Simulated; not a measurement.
How long does HSE06 take for CuAl16N16?

The system is a supercell of composition CuAl16N16. A run at the HSE06 level (33 atoms, 1×1×1 shifted k mesh) finished in 36 s, on one NVIDIA H100 GPU and 2 threads of an AMD EPYC 7R13 (Zen 3), building on an earlier run. Every run below took under a minute.

Cell: 33 atoms, edges of 6.260, 6.260 and 10.036 Å, angles of 90°, 90° and 120°, 10.32 Å³ per atom. Single points with forces, run with an electronic-structure code. Settings: a 1×1×1 shifted k mesh; spin-polarised; total moment held. Each run used one NVIDIA H100 GPU and 2 threads of an AMD EPYC 7R13 (Zen 3).

Method  Basis        Gap (eV)  Largest force (eV/Å)  Net moment (μB)  Wall time  Notes
LDA     PAW, 420 eV  0.37      0.324                 1.00             1.9 s
PBE     PAW, 550 eV  0.61      0.032                 1.00             1.9 s
r²SCAN  PAW, 500 eV  1.16      0.210                 1.00             2.1 s
HSE06   PAW, 420 eV  1.62      0.173                 1.00             36 s       started from an earlier run; also populations, field gradients and analysis of states

No ratio to PBE is drawn for r²SCAN or HSE06, since the runs differ in settings. From LDA to HSE06 the gap goes from 0.37 to 1.62 eV.

Times are wall-clock times, each measured once on a shared host, where other jobs can slow it. Other jobs may have used the GPU too. The program was a development build of December 2026, and later builds may differ in speed. With spin, its times can include a search for a lower state. Gaps lie between the cell's highest filled and lowest empty level on the k mesh. The 1×1×1 mesh is coarse, and a denser one would cost more. The results hold for the settings shown, and need not be converged.
